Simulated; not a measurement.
# Timings for LiAlSi2H3: HF and r²SCAN

LiAlSi2H3 has 7 atoms, and is taken here with a charge of −1 and with spin multiplicity 1. A run at the r²SCAN-D4/def2-SVPD level (108 basis functions) finished in 2.6 s, on 2 threads of an Arm Neoverse V1. Every run below took under ten seconds.

Neighbour distances: Al–Si 2.32 to 2.34 Å, Li–Si 2.64 Å. No bond of normal length joins LiAlSi2, H, H and H, which come within 2.13 Å. Single points, computed with an electronic-structure code. Hardware for each run: 2 threads of an Arm Neoverse V1.

| Method | Basis | Energy (hartree) | Wall time | Notes |
| --- | --- | --- | --- | --- |
| r²SCAN-D4 | def2-SVPD (108 functions) | −830.15929 | 2.6 s | no search from other starts |
| HF | STO-3G (35 functions) | −818.66465 | 0.54 s |  |

No ratio is drawn from the two times, since the runs differ in settings.

The r²SCAN-D4/def2-SVPD run was launched with `dft run input.yaml --threads 2 --pin off --max-ram 4350MiB --events-out events.jsonl --progress --plain --runs-dir runs`.

Each time is the wall time of a single run on a host shared with other jobs, which makes it rough. The program was a development build of December 2026, and later builds may differ in speed. Unless noted, its times include a search for a lower state from other starts. Results belong to these settings; their convergence is not shown here.
